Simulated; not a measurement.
# Timings for Al2BHCl2: HF and r²SCAN

Al2BHCl2 has 6 atoms, and is taken here as neutral and with spin multiplicity 1. A run at the r²SCAN-D4/def2-SVP level (91 basis functions) finished in 2.3 s, on 1 thread of an Intel Xeon 6975P-C (Granite Rapids). Every run below took under ten seconds.

Neighbour distances: Al–Cl 2.04 to 2.45 Å, Al–Al 2.73 Å, Al–B 2.00 to 2.01 Å, Al–H 1.59 Å. Single points, computed with an electronic-structure code. Each run used 1 thread of an Intel Xeon 6975P-C (Granite Rapids).

| Method | Basis | Energy (hartree) | HOMO–LUMO gap (eV) | Wall time | Notes |
| --- | --- | --- | --- | --- | --- |
| r²SCAN-D4 | def2-SVP (91 functions) | −1430.13424 | 1.32 | 2.3 s | no search from other starts |
| HF | STO-3G (42 functions) | −1412.13030 | – | 0.24 s |  |

No cost ratio is given, since the runs differ in settings.

The r²SCAN-D4/def2-SVP run was launched with `dft run input.yaml --threads 1 --pin off --max-ram 2610MiB --events-out events.jsonl --progress --plain --runs-dir runs`.

Each time is the wall time of a single run on a shared host, where other jobs can slow it. The program was a development build of December 2026, and later builds may differ in speed. Unless noted, its times include a search for a lower state from other starts. Results belong to these settings; their convergence is not shown here.
